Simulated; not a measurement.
# The cost of calculations on NiSi2

NiSi2 has 3 atoms, and is taken here as neutral and with spin multiplicity 5, which need not be its ground state. A run at the CCSD(T)/def2-TZVPP level (148 basis functions) took 2.8 min, on 4 threads of an Arm Neoverse V1, building on an earlier run. Every run below took under five minutes.

Neighbour distances: Ni–Si 2.16 Å, Si–Si 2.49 Å. Single points, run with an electronic-structure code. Settings: unrestricted; started from an earlier run. Each run used 4 threads of an Arm Neoverse V1.

| Method | Basis | Energy (hartree) | Correlation energy (hartree) | Wall time | Notes |
| --- | --- | --- | --- | --- | --- |
| PBE-D4 | def2-TZVP (119 functions) | −2086.71486 | – | 1.8 s | no search from other starts |
| revPBE-D4 | def2-TZVP (119 functions) | −2087.03482 | – | 1.8 s | no search from other starts |
| B97M-V | def2-TZVP (119 functions) | −2086.73946 | – | 19 s | no search from other starts |
| r²SCAN-D4 | def2-TZVP (119 functions) | −2087.15255 | – | 12 s | no search from other starts |
| HF | def2-TZVP (119 functions) | −2084.54757 | – | 6.0 s | no search from other starts |
| PBE0-D4 | def2-TZVP (119 functions) | −2086.72499 | – | 7.5 s |  |
| r²SCAN0-D4 | def2-TZVP (119 functions) | −2087.07197 | – | 26 s | no search from other starts |
| ωB97X-V | def2-TZVP (119 functions) | −2086.92259 | – | 20 s | no search from other starts |
| MP2 | def2-TZVP (119 functions) | −2085.37278 | −0.82521 | 5.5 s | 15 frozen orbitals; no search from other starts |
| RPA@PBE | def2-TZVP (119 functions) | −2085.64910 | −1.28619 | 2.7 s | 15 frozen orbitals; no search from other starts |
| CCSD(T) | def2-TZVPP (148 functions) | −2085.52058 | −0.97060 | 2.8 min | 15 frozen orbitals; no search from other starts |

No ratio to PBE-D4/def2-TZVP is drawn for the higher levels, because of different settings or a start from an earlier run. ⟨S²⟩ of the unrestricted determinant reaches 6.44, against 6.00 for a pure spin state. The T1 diagnostic reaches 0.099, so coupled cluster is less dependable here than usual.

The CCSD(T)/def2-TZVPP run was launched with `dft run in.yaml --threads 4 --pin off --events-out ev --progress --plain --max-ram 3916MiB`.

Times are wall-clock times, each measured once on a shared host, where other jobs can slow it. The program was a development build of December 2026, and later builds may differ in speed. Unless noted, its times include a search for a lower state from other starts. Results belong to these settings; their convergence is not shown here.
